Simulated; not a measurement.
Timings for N3H5O: r²SCAN, CCSD(T) and more

N3H5O (SMILES NNON) has 9 atoms, and is taken here as neutral and with spin multiplicity 1. A run at the CCSD(T)/def2-TZVP level (154 basis functions) needed 82 s, on 2 threads of an AMD EPYC (Zen 3). Every run below took under five minutes.

Neighbour distances: N–O 1.41 to 1.44 Å, N–N 1.39 Å, N–H 1.02 Å. Single points, run with an electronic-structure code. Hardware for each run: 2 threads of an AMD EPYC (Zen 3).

Method   Basis                       Energy (hartree)  Correlation energy (hartree)  HOMO–LUMO gap (eV)  Dipole (D)  Wall time  Notes
PBE0     def2-TZVPD (196 functions)  −242.17763        –                             7.18                1.33        12 s       also forces
CCSD(T)  def2-TZVP (154 functions)   −241.97972        −0.92603                      –                   –           82 s       4 frozen orbitals

No cost ratio is given, since the runs differ in settings.

Another geometry was used too. Neighbour distances: N–O 1.42 Å, N–N 1.46 Å, N–H 1.02 Å. Single point, computed with an electronic-structure code. Settings: def2-SVP (81 functions); no search from other starts. r²SCAN-D4 took 4.2 s on 2 threads of an AMD EPYC (Zen 3). Result: energy −242.01084 hartree.

The CCSD(T)/def2-TZVP run was launched with:
    dft run input.yaml --threads 2 --pin off --max-ram 4350MiB --events-out events.jsonl --progress --plain --runs-dir runs

Each time is the wall time of a single run on a shared host, where other jobs can slow it. The program was a development build of December 2026, and later builds may differ in speed. Unless noted, its times include a search for a lower state from other starts. The results hold for the settings shown, and need not be converged.
